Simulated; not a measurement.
What PBE and HSE06 cost for Ga4BiN3

The system is a crystal of composition Ga4BiN3. A run at the HSE06 level (8 atoms, 4×4×4 k mesh) finished in 94 s, on one NVIDIA H100 GPU and 2 threads of an AMD EPYC 7R13 (Zen 3). Every run below took under five minutes.

Cell: 8 atoms, space group P-43m, edges of 4.979 Å, angles of 90°, 15.43 Å³ per atom. Single points with forces, stress and bands on a path, run with an electronic-structure code. Settings: no spin polarisation.

Method  Basis        k mesh  Gap (eV)  Pressure (GPa)  Largest force (eV/Å)  Wall time  Hardware                                            Notes
PBE     PAW, 420 eV  6×6×6   none      4.3             0.180                 11 s       2 threads, AMD EPYC 7R13 (Zen 3)                    also fields on a grid
r²SCAN  PAW, 500 eV  6×6×6   none      0.0             0.007                 12 s       2 threads, AMD EPYC 7R13 (Zen 3)
HSE06   PAW, 420 eV  4×4×4   none      −0.4            0.283                 94 s       1 × NVIDIA H100 + 2 threads, AMD EPYC 7R13 (Zen 3)

No ratio to PBE is drawn for r²SCAN or HSE06, since the runs differ in hardware or settings.

Starting cell: 8 atoms, space group P-43m, edges of 5.044 Å, angles of 90°, 16.04 Å³ per atom. Relaxation of cell and atoms, run with an electronic-structure code. Settings: plane waves to 500 eV with PAW; a 6×6×6 k mesh; no spin polarisation. r²SCAN took 42 s on 2 threads of an AMD EPYC 7R13 (Zen 3). Result: relaxed volume 15.43 Å³/atom, no gap.

The r²SCAN (relaxation) run was launched with:
    dft run input.yaml --threads 2 --pin off --max-ram 20275MiB --backend cpu --events-out ev --progress --plain --runs-dir out

Times are wall-clock times, each measured once on a host shared with other jobs, which makes it rough. Other jobs may have used the GPU too. The program was a development build of December 2026, and later builds may differ in speed. The results hold for the settings shown, and need not be converged.
